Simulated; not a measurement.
# The cost of calculations on Ge53

The system is a supercell of composition Ge53 with a charge of +1 per cell. A run at the HSE06 level (53 atoms, 1×1×1 shifted k mesh) took 2.8 min, on one NVIDIA H100 GPU and 2 threads of an AMD EPYC 7R13 (Zen 3).

Cell: 53 atoms, edges of 12.032 Å, angles of 60°, 23.24 Å³ per atom. Single points with forces, run with an electronic-structure code. Settings: spin-polarised; total moment held. Each one ran with one NVIDIA H100 GPU and 2 threads of an AMD EPYC 7R13 (Zen 3).

| Method | Basis | k mesh | Gap (eV) | Largest force (eV/Å) | Net moment (μB) | Wall time |
| --- | --- | --- | --- | --- | --- | --- |
| PBE | PAW (an earlier set), 420 eV | 2×2×2 shifted | none | 0.393 | 1.00 | 15 s |
| r²SCAN | PAW (an earlier set), 500 eV | 1×1×1 shifted | 0.02 | 0.276 | 1.00 | 13 s |
| HSE06 | PAW (an earlier set), 420 eV | 1×1×1 shifted | – | 0.295 | – | 2.8 min |

No ratio to PBE is drawn for r²SCAN or HSE06, since the runs differ in settings. At one k point in this cell, the results of HSE06 may be off.

Times are wall-clock times, each measured once on a host shared with other jobs, which makes it rough. Other jobs may have used the GPU too. The times of the program are those of a development build of December 2026. With spin, its times can include a search for a lower state. Gaps lie between the cell's highest filled and lowest empty level on the k mesh. The results hold for the settings shown, and need not be converged.
